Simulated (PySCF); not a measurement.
# Si2S2Cl4: results and run times by method

Si2S2Cl4 has 8 atoms, and is taken here as neutral and with spin multiplicity 1. An NMR calculation at the B3LYP/pcSseg-1 level (192 basis functions) needed 33 s in PySCF, on 1 thread of an Arm Neoverse V1.

Neighbour distances: Si–Cl 2.04 Å, Si–S 2.13 to 2.14 Å, Si–Si 2.75 Å. NMR calculations, run with PySCF 2.14.0 (with in-house routines). Settings: pcSseg-1 (192 functions); density fitting. Each run used 1 thread of an Arm Neoverse V1.

| Method | HOMO–LUMO gap (eV) | Wall time | Notes |
| --- | --- | --- | --- |
| B3LYP | 6.34 | 33 s |  |
| PBE0 | 6.83 | 46 s | also field gradients and fields on a grid |

No cost ratio is given, since the runs differ in settings.

Each time is the wall time of a single run on a host shared with other jobs, which makes it rough. The results hold for the settings shown, and need not be converged.
